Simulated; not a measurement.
CH4FSi: results and run times by method

CH4FSi (SMILES FC[SiH2+]) has 7 atoms, and is taken here with a charge of +1 and with spin multiplicity 1. A run at the CCSD(T)/def2-TZVPP level (160 basis functions) needed 8.5 s, on 2 threads of an Intel Xeon 6975P-C (Granite Rapids). Every run below took under ten seconds.

Neighbour distances: Si–C 1.86 Å, C–F 1.36 Å, Si–H 1.47 to 1.48 Å, C–H 1.10 Å. The geometry need not be a minimum. Single points, computed with an electronic-structure code. Settings: def2-TZVPP (160 functions). Hardware for each run: 2 threads of an Intel Xeon 6975P-C (Granite Rapids).

Method     Energy (hartree)  Correlation energy (hartree)  HOMO–LUMO gap (eV)  Wall time  Notes
PBE-D4     −429.25809        –                             –                   0.70 s
r²SCAN-D4  −429.46022        –                             –                   1.2 s
B3LYP-D4   −429.58787        –                             –                   1.0 s
PBE0-D4    −429.29047        –                             5.63                1.0 s
ωB97M-V    −429.48496        –                             –                   2.8 s
CCSD(T)    −428.87013        −0.56166                      –                   8.5 s      7 frozen orbitals

On like hardware and at like settings, ωB97M-V took about 2.3 times as long as r²SCAN-D4, and CCSD(T) about 7.1 times.

The CCSD(T) run was launched with:
    dft run in.yaml --threads 2 --pin off --events-out ev --progress --plain --max-ram 4352MiB

Each time is the wall time of a single run on a shared host, where other jobs can slow it. The program was a development build of December 2026, and later builds may differ in speed. Unless noted, its times include a search for a lower state from other starts. The results hold for the settings shown, and need not be converged.
